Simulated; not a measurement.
# H3O at 6 levels of theory: results, times and hardware

H3O (SMILES O.[H-]) has 4 atoms, and is taken here with a charge of −1 and with spin multiplicity 1. A geometry optimisation at the MP2/def2-TZVPPD level (91 basis functions) needed 29 s, on 1 thread of an Intel Xeon at 2.5 GHz (Skylake/Cascade Lake). Every run below took under five minutes.

Neighbour distances at the start: O–H 0.96 to 1.05 Å. No bond of normal length joins H2O and H, which come within 1.36 Å. Geometry optimisations, computed with an electronic-structure code.

| Method | Basis | Energy (hartree) | Correlation energy (hartree) | Wall time | Hardware | Notes |
| --- | --- | --- | --- | --- | --- | --- |
| PBE-D4 | def2-TZVPPD (91 functions) | −76.93903 | – | 21 s | 2 threads, Intel Xeon at 2.5 GHz (Skylake/Cascade Lake) |  |
| r²SCAN-D4 | def2-TZVPPD (91 functions) | −76.97804 | – | 19 s | 2 threads, Intel Xeon at 2.5 GHz (Skylake/Cascade Lake) |  |
| B3LYP-D4 | def2-TZVPPD (91 functions) | −77.03196 | – | 15 s | 2 threads, Intel Xeon at 2.5 GHz (Skylake/Cascade Lake) |  |
| B2PLYP | def2-TZVPPD (91 functions) | −76.96494 | – | 34 s | 2 threads, Intel Xeon at 2.5 GHz (Skylake/Cascade Lake) | 1 frozen orbital |
| MP2 | def2-TZVPPD (91 functions) | −76.86742 | −0.30638 | 29 s | 1 thread, Intel Xeon at 2.5 GHz (Skylake/Cascade Lake) | 1 frozen orbital |
| CCSD(T) | aug-cc-pV(T+d)Z | −76.89556 | −0.32916 | 67 s | 2 threads, Intel Xeon Platinum 8375C (Ice Lake) | 1 frozen orbital |

No ratio to PBE-D4/def2-TZVPPD is drawn for the higher levels, because of different hardware or settings or possibly different numbers of steps.

The MP2/def2-TZVPPD run was launched with `dft run input.yaml --threads 1 --pin off --max-ram 2560MiB --backend cpu --events-out ev --progress --plain --runs-dir out`.

Each time is the wall time of a single run on a host shared with other jobs, which makes it rough. The times of the program are those of a development build of December 2026. Unless noted, its times include a search for a lower state from other starts. Results belong to these settings; their convergence is not shown here.
